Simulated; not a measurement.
How long does CCSD(T) take for Ge4H9F?

Ge4H9F has 14 atoms, and is taken here as neutral and with spin multiplicity 1. A run at the CCSD(T)/def2-TZVPP level (349 basis functions) took 13 s, on one NVIDIA H100 GPU and 4 threads of an AMD EPYC 7R13 (Zen 3). Every run below took under a minute.

Neighbour distances: Ge–Ge 2.43 Å, Ge–F 1.77 Å, Ge–H 1.54 Å. The geometry need not be a minimum. Single points, run with an electronic-structure code. Hardware for each run: one NVIDIA H100 GPU and 4 threads of an AMD EPYC 7R13 (Zen 3).

Method     Basis                       Energy (hartree)  Correlation energy (hartree)  HOMO–LUMO gap (eV)  Wall time  Notes
BLYP-D4    def2-TZVPP (349 functions)  −8413.58461       –                             –                   2.8 s
PBE-D4     def2-TZVPP (349 functions)  −8412.00526       –                             –                   2.5 s
B97M-V     def2-TZVPP (349 functions)  −8411.78604       –                             –                   3.1 s
r²SCAN-D4  def2-TZVPP (349 functions)  −8413.29429       –                             –                   2.8 s
B3LYP-D4   def2-TZVPP (349 functions)  −8413.58474       –                             –                   3.0 s
PBE0-D4    def2-TZVPP (349 functions)  −8412.23043       –                             6.82                3.1 s
ωB97M-V    def2-TZVPP (349 functions)  −8412.84651       –                             –                   3.7 s
B2PLYP     def2-TZVPP (349 functions)  −8411.82883       –                             –                   4.1 s      37 frozen orbitals
MP2        def2-QZVPP (683 functions)  −8408.79379       −2.37677                      –                   9.0 s      37 frozen orbitals
RPA@PBE    def2-TZVPP (349 functions)  −8408.18297       −2.06918                      –                   4.4 s      37 frozen orbitals
CCSD(T)    def2-TZVPP (349 functions)  −8407.62476       −1.38112                      –                   13 s       37 frozen orbitals

No ratio to PBE-D4/def2-TZVPP is drawn for the higher levels, because of different settings or a GPU on a shared host. A busy host probably lengthened several of these runs.

The CCSD(T)/def2-TZVPP run was launched with:
    dft run in.yaml --threads 4 --pin off --events-out ev --progress --plain --max-ram 41984MiB --backend cuda --devices 0, --max-vram 37GiB

Each time is the wall time of a single run on a shared host, where other jobs can slow it. Other jobs may have used the GPU too. The program was a development build of December 2026, and later builds may differ in speed. Unless noted, its times include a search for a lower state from other starts. The results hold for the settings shown, and need not be converged.
